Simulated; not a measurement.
# Zn8Ga16Ge8N32: results and run times by method

The system is an interface cell of composition Zn8Ga16Ge8N32. A run at the HSE06 level (64 atoms, 2×2×1 k mesh) needed 3.5 min, on 8 threads of an Intel Xeon Platinum 8488C (Sapphire Rapids), building on an earlier run. Every run below took under five minutes.

Cell: 64 atoms, edges of 6.380, 5.525 and 20.705 Å, angles of 90°. Single points, computed with an electronic-structure code. Settings: a 2×2×1 k mesh; no spin polarisation.

| Method | Basis | Gap (eV) | Wall time | Hardware | Notes |
| --- | --- | --- | --- | --- | --- |
| LDA | PAW, 420 eV | 1.80 | 17 s | 8 threads, Intel Xeon Platinum 8259CL (Cascade Lake) | also fields on a grid |
| PBE | PAW, 420 eV | 1.79 | 13 s | 8 threads, Intel Xeon Platinum 8488C (Sapphire Rapids) | also DOS and fields on a grid |
| r²SCAN | PAW, 500 eV | 2.18 | 16 s | 8 threads, Intel Xeon Platinum 8488C (Sapphire Rapids) |  |
| HSE06 | PAW, 420 eV | 3.11 | 3.5 min | 8 threads, Intel Xeon Platinum 8488C (Sapphire Rapids) | started from an earlier run; also DOS |

No ratio to PBE is drawn for r²SCAN or HSE06, since the runs differ in settings. The gap is 1.32 eV wider with HSE06 than with PBE.

The HSE06 run was launched with `dft run input.yaml --threads 8 --pin off --max-ram 23552MiB --backend cpu --events-out ev --progress --plain --runs-dir out`.

Each time is the wall time of a single run on a shared host, where other jobs can slow it. The program was a development build of December 2026, and later builds may differ in speed. Gaps lie between the cell's highest filled and lowest empty level on the k mesh. Results belong to these settings; their convergence is not shown here.
